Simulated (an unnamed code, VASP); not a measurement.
# The cost of calculations on Ga16Sb15

The system is a supercell of composition Ga16Sb15 with a charge of +3 per cell.

Cell: 31 atoms, edges of 10.622 Å, angles of 109.5°, 29.76 Å³ per atom. Single points with forces, computed with the unnamed code. Settings: no spin polarisation. Hardware for each run: one NVIDIA H100 GPU and 2 threads of an AMD EPYC 7R13 (Zen 3).

| Method | Basis | k mesh | Gap (eV) | Largest force (eV/Å) | Wall time |
| --- | --- | --- | --- | --- | --- |
| PBE | PAW (an earlier set), 420 eV | 2×2×2 shifted | 0.46 | 0.090 | 2.4 s |
| r²SCAN | PAW (an earlier set), 500 eV | 1×1×1 shifted | 0.75 | 0.220 | 1.9 s |

No ratio is drawn from the two times, since the runs differ in settings.

Cell: 31 atoms, edges of 10.622 Å, angles of 109.5°, 29.76 Å³ per atom. Its atoms' positions may differ from those above. Single point with forces, stress and fields on a grid, computed with VASP 6.6.1. Settings: plane waves to 440 eV with PAW (Ga_d, Sb); a 1×1×1 k mesh; no spin polarisation; r²SCANh (PRECFOCK = Fast). Result: largest force 0.298 eV/Å.

Each step of the r²SCANh run was launched with `mpirun -np 1 vasp_gam > vasp.out`.

Each time is the wall time of a single run on a host shared with other jobs, which makes it rough. Other jobs may have used the GPU too. The unnamed code was a development build of December 2026, and later builds may differ in speed. Gaps lie between the cell's highest filled and lowest empty level on the k mesh. The 1×1×1 mesh is coarse, and a denser one would cost more. Results belong to these settings; their convergence is not shown here.
